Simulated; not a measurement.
NaAlSiH4: results and run times by method

NaAlSiH4 has 7 atoms, and is taken here as neutral and with spin multiplicity 1. A run at the CCSD(T)/def2-TZVPP level (172 basis functions) finished in 28 s, on 2 threads of an Arm Neoverse V2. Every run below took under a minute.

Neighbour distances include: Al–Si 2.35 Å, Na–Si 2.70 Å, Na–Al 3.08 Å, Si–H 1.50 to 1.62 Å. Single points, computed with an electronic-structure code. Settings: def2-TZVPP (172 functions). Each run used 2 threads of an Arm Neoverse V2.

Method     Energy (hartree)  Correlation energy (hartree)  HOMO–LUMO gap (eV)  Wall time  Notes
PBE-D4     −696.20194        –                             –                   2.2 s
r²SCAN-D4  −696.52202        –                             –                   4.6 s
B3LYP-D4   −696.67590        –                             –                   3.1 s
PBE0-D4    −696.26922        –                             3.83                2.7 s
ωB97M-V    −696.53665        –                             –                   11 s
CCSD(T)    −695.46492        −0.45564                      –                   28 s       11 frozen orbitals

With matching settings and hardware, r²SCAN-D4 took about 2.0 times as long as PBE-D4, ωB97M-V about 4.7 times and CCSD(T) about 12 times.

The CCSD(T) run was launched with:
    dft run in.yaml --threads 2 --pin off --events-out ev --progress --plain --max-ram 4352MiB

Each time is the wall time of a single run on a shared host, where other jobs can slow it. The program was a development build of December 2026, and later builds may differ in speed. Unless noted, its times include a search for a lower state from other starts. The results hold for the settings shown, and need not be converged.
